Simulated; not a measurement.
# How long does r²SCAN take for EuLaZn2?

The system is a crystal of composition EuLaZn2. A relaxation of cell and atoms at the r²SCAN level (4 atoms, 12×12×12 k mesh) finished in 4.4 min, on 1 thread of an Arm Neoverse V2. Every run below took under five minutes.

Starting cell: 4 atoms, space group Fm-3m, edges of 5.294 Å, angles of 60°, 26.23 Å³ per atom. Relaxations of cell and atoms, computed with an electronic-structure code. Further output: populations. Settings: a 12×12×12 k mesh; spin-polarised.
- PBE (plane waves to 420 eV with PAW): 2.6 min on 1 thread of an Arm Neoverse V1; relaxed volume 26.42 Å³/atom, no gap, net moment 7.18 μB
- r²SCAN (plane waves to 500 eV with PAW): 4.4 min on 1 thread of an Arm Neoverse V2; relaxed volume 26.16 Å³/atom, no gap, net moment 7.17 μB

No ratio is drawn from the two times, since the runs differ in hardware and settings.

The r²SCAN run was launched with `dft run input.yaml --threads 1 --pin off --max-ram 2560MiB --backend cpu --events-out ev --progress --plain --runs-dir out`.

Each time is the wall time of a single run on a shared host, where other jobs can slow it. The times of the program are those of a development build of December 2026. With spin, its times can include a search for a lower state. Some runs may not have reached the lowest state. The results hold for the settings shown, and need not be converged.
